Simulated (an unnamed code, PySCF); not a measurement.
# C5H10BN: results and run times by method

C5H10BN (SMILES CC#CBN(C)C) has 17 atoms, and is taken here as neutral and with spin multiplicity 1. A run at the CCSD(T)/def2-SVP level (148 basis functions) finished in 15 s in the unnamed code, on 4 threads of an Intel Xeon Platinum 8375C (Ice Lake).

Neighbour distances include: C–N 1.45 Å, C–C 1.23 to 1.45 Å, B–N 1.40 Å, B–C 1.53 Å. Single points, computed with the unnamed code. Hardware for each run: 4 threads of an Intel Xeon Platinum 8375C (Ice Lake).
- MP2 (def2-TZVPP, 357 functions; 7 frozen orbitals): 6.0 s; energy −275.52270 hartree, correlation energy −1.13668 hartree
- CCSD(T) (def2-SVP, 148 functions; 7 frozen orbitals): 15 s; energy −275.12401 hartree, correlation energy −1.03832 hartree

No ratio is drawn from the two times, since the runs differ in settings.

Another geometry was used too. Neighbour distances include: C–N 1.44 Å, C–C 1.22 to 1.45 Å, B–N 1.40 Å, B–C 1.53 Å. TDDFT calculation with polarisability, computed with PySCF 2.14.0 (with in-house routines). Settings: def2-SVPD (220 functions); density fitting; continuum solvent, cyclohexane; ωB97X-D (6 singlets). Result: lowest singlet excitation 5.17 eV, HOMO–LUMO gap 9.98 eV.

Another geometry was used too. Neighbour distances include: C–N 1.44 Å, C–C 1.21 to 1.45 Å, B–N 1.39 Å, B–C 1.52 Å. Single point, computed with the unnamed code. Settings: def2-SVP (148 functions); no search from other starts. r²SCAN-D4 took 1.1 s on 4 threads of an Intel Xeon Platinum 8375C (Ice Lake). Result: energy −275.75950 hartree.

The CCSD(T)/def2-SVP run was launched with `dft run input.yaml --threads 4 --pin off --max-ram 7830MiB --events-out events.jsonl --progress --plain --runs-dir runs`.

Each time is the wall time of a single run on a shared host, where other jobs can slow it. The times of the unnamed code are those of a development build of December 2026. Unless noted, its times include a search for a lower state from other starts. Results belong to these settings; their convergence is not shown here.
